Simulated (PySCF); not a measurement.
# The cost of calculations on C10H20O5

C10H20O5 (SMILES C1COCCOCCOCCOCCO1) has 35 atoms, and is taken here as neutral and with spin multiplicity 1. An NMR calculation at the PBE0/pcSseg-2 level (820 basis functions) took 2.7 min in PySCF, on 2 threads of an Arm Neoverse N1.

Neighbour distances: C–O 1.40 to 1.41 Å, C–C 1.51 to 1.52 Å, C–H 1.10 to 1.11 Å. NMR calculations, run with PySCF 2.14.0 (with in-house routines). Settings: pcSseg-2 (820 functions); density fitting. Each one ran with 2 threads of an Arm Neoverse N1.

| Method | Mean C shielding (ppm) | Mean H shielding (ppm) | HOMO–LUMO gap (eV) | Wall time |
| --- | --- | --- | --- | --- |
| KT3 | 107.9 | 27.68 | 5.56 | 95 s |
| PBE0 | 110.8 | 27.65 | 7.71 | 2.7 min |

No ratio is drawn from the two times, since the runs differ in settings.

Times are wall-clock times, each measured once on a host shared with other jobs, which makes it rough. Results belong to these settings; their convergence is not shown here.
